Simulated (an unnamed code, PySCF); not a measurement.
# C2H6ClIn at 14 levels of theory: results, times and hardware

C2H6ClIn (SMILES [CH3][In]([CH3])[Cl]) has 10 atoms, and is taken here as neutral and with spin multiplicity 1. A run at the CCSD(T)/def2-TZVPP level (238 basis functions) took 2.5 min in the unnamed code, on 4 threads of an Arm Neoverse V1.

Neighbour distances: In–Cl 2.37 Å, In–C 2.14 Å, C–H 1.09 Å. Single points, computed with the unnamed code. Settings: core potential. Each one ran with 4 threads of an Arm Neoverse V1.

| Method | Basis | Energy (hartree) | Correlation energy (hartree) | HOMO–LUMO gap (eV) | Dipole (D) | Wall time | Notes |
| --- | --- | --- | --- | --- | --- | --- | --- |
| BLYP-D4 | def2-TZVPP (238 functions) | −730.17089 | – | 4.32 | – | 1.9 s |  |
| revPBE-D4 | def2-TZVPP (238 functions) | −730.21497 | – | 4.51 | – | 1.9 s |  |
| B97M-V | def2-TZVPP (238 functions) | −730.14076 | – | 4.79 | – | 8.5 s |  |
| r²SCAN-D4 | def2-TZVPP (238 functions) | −730.24793 | – | 4.97 | 3.77 | 4.4 s | also forces |
| CAM-B3LYP-D4 | def2-TZVPP (238 functions) | −730.20525 | – | 8.49 | – | 3.3 s |  |
| HSE06-D4 | def2-TZVPP (238 functions) | −729.99515 | – | 5.64 | – | 3.2 s |  |
| PBE0-D4 | def2-TZVPP (238 functions) | −730.00980 | – | 6.40 | – | 3.0 s |  |
| B2PLYP | def2-TZVPP (238 functions) | −729.83359 | – | – | – | 5.5 s | 11 frozen orbitals |
| MP2 | def2-QZVPP (446 functions) | −729.12391 | −1.06995 | – | – | 17 s | 11 frozen orbitals |
| RPA@PBE | def2-TZVPP (238 functions) | −729.31982 | −1.33531 | – | – | 6.0 s | 11 frozen orbitals |
| CCSD(T) | def2-TZVPP (238 functions) | −728.94399 | −0.90809 | – | – | 2.5 min | 11 frozen orbitals |

At the same numerical settings on the same kind of machine, B2PLYP/def2-TZVPP took about 2.8 times as long as BLYP-D4/def2-TZVPP, RPA@PBE/def2-TZVPP about 3.1 times and CCSD(T)/def2-TZVPP about 78 times. No ratio to BLYP-D4/def2-TZVPP is drawn for r²SCAN-D4/def2-TZVPP or MP2/def2-QZVPP, since the runs differ in settings.

Another geometry was used too. Neighbour distances: In–Cl 2.37 Å, In–C 2.13 Å, C–H 1.09 Å. Single points, computed with PySCF 2.14.0. Settings: density fitting; core potential. Each run used 2 threads of an AMD EPYC 7R43 (Zen 3).

| Method | Basis | Energy (hartree) | Correlation energy (hartree) | HOMO–LUMO gap (eV) | Dipole (D) | Notes |
| --- | --- | --- | --- | --- | --- | --- |
| PBE-D4 | def2-TZVPP (238 functions) | −729.95758 | – | 4.43 | 3.62 |  |
| r²SCAN-D4 | def2-TZVPP (238 functions) | −730.24843 | – | 4.96 | 3.75 |  |
| B3LYP-D4 | def2-TZVPP (238 functions) | −730.35798 | – | 5.85 | 3.73 |  |
| PBE-QIDH | def2-TZVPP (238 functions) | −729.70809 | – | – | – | 11 frozen orbitals |
| MP2 | def2-TZVPP (238 functions) | −728.87551 | −0.83937 | – | – | 11 frozen orbitals |
| CCSD(T) | def2-TZVP (185 functions) | −728.92380 | −0.88992 | – | – | 11 frozen orbitals |

The CCSD(T)/def2-TZVPP run was launched with `dft run in.yaml --threads 4 --pin off --events-out ev --progress --plain --max-ram 10444MiB`.

Each time is the wall time of a single run on a host shared with other jobs, which makes it rough. The times of the unnamed code are those of a development build of December 2026. Unless noted, its times include a search for a lower state from other starts. Results belong to these settings; their convergence is not shown here.
